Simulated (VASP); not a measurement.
# What PBE and r²SCAN cost for CsMoN2

The system is a crystal of composition CsMoN2. A run at the r²SCAN level (8 atoms, 6×6×6 k mesh) needed 11 min in VASP, with 1 MPI rank on an AMD EPYC (Zen 5).

Cell: 8 atoms, space group Fd-3m, edges of 6.185 Å, angles of 60°, 20.91 Å³ per atom. Single points, computed with VASP 6.6.1. Settings: a 6×6×6 k mesh; no spin polarisation.
- PBE (plane waves to 600 eV with PAW (Cs_sv, Mo_sv, N)): 3.1 min with 1 MPI rank on an Intel Xeon; no gap, pressure 0.0 GPa
- r²SCAN (plane waves to 660 eV with PAW (Cs_sv, Mo_sv, N)): 11 min with 1 MPI rank on an AMD EPYC (Zen 5); no gap, pressure −1.7 GPa

No cost ratio is given, since the runs differ in hardware and settings. The time of r²SCAN includes a first step with PBE, which took 2.8 min.

Each step of the r²SCAN run was launched with `mpirun -np 1 vasp_std > vasp.out`.

Each time is the wall time of a single run on a shared host, where other jobs can slow it. Results belong to these settings; their convergence is not shown here.
